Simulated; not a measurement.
# What PBE and HSE06 cost for HfO2

The system is a periodic cell of composition HfO2. A run at the HSE06 level (24 atoms, 1×1×1 shifted k mesh) needed 21 s, on one NVIDIA H100 GPU and 2 threads of an AMD EPYC 7R13 (Zen 3).

Cell: 24 atoms, space group P4_2/nmc, edges of 7.328 Å, angles of 121.1°, 121.1° and 88.2°, 11.40 Å³ per atom. Single points with forces, computed with an electronic-structure code. Settings: no spin polarisation.
- PBE (plane waves to 420 eV with PAW (an earlier set); 1×1×1 mesh): 1.8 s on one NVIDIA H100 GPU and 2 threads of an AMD EPYC 7R13 (Zen 3); gap 4.64 eV, largest force 0.287 eV/Å
- r²SCAN (plane waves to 500 eV with PAW (an earlier set); 1×1×1 shifted mesh; also stress): 2.4 s on one NVIDIA H100 GPU and 2 threads of an AMD EPYC 7R13 (Zen 3); gap 6.30 eV, pressure −6.7 GPa, largest force 0.030 eV/Å
- HSE06 (plane waves to 420 eV with PAW (an earlier set); 1×1×1 shifted mesh; also stress): 21 s on one NVIDIA H100 GPU and 2 threads of an AMD EPYC 7R13 (Zen 3); gap 7.52 eV, pressure −6.8 GPa, largest force 0.008 eV/Å
- PBE0 (plane waves to 420 eV with PAW (an earlier set); 1×1×1 mesh; also stress): 22 s on 8 threads of an Intel Xeon Platinum 8259CL (Cascade Lake); gap 7.14 eV, pressure −3.7 GPa, largest force 0.290 eV/Å
- PBE0 (plane waves to 420 eV with PAW (an earlier set); 1×1×1 mesh; also stress): 8.1 s on one NVIDIA H100 GPU and 2 threads of an AMD EPYC 7R13 (Zen 3); gap 7.14 eV, pressure −3.7 GPa, largest force 0.290 eV/Å

No ratio to PBE is drawn for the higher levels, since the runs differ in hardware or settings. The gap is 2.50 eV wider with PBE0 (CPU) than with PBE.

The PBE0 (CPU) run was launched with `dft run input.yaml --threads 8 --pin off --max-ram 18841MiB --backend cpu --events-out ev --progress --plain --runs-dir out`.

Each time is the wall time of a single run on a host shared with other jobs, which makes it rough. Other jobs may have used the GPU too. The program was a development build of December 2026, and later builds may differ in speed. Gaps are read on the k mesh, which can miss the band edges. The 1×1×1 mesh is coarse, and a denser one would cost more. The results hold for the settings shown, and need not be converged.
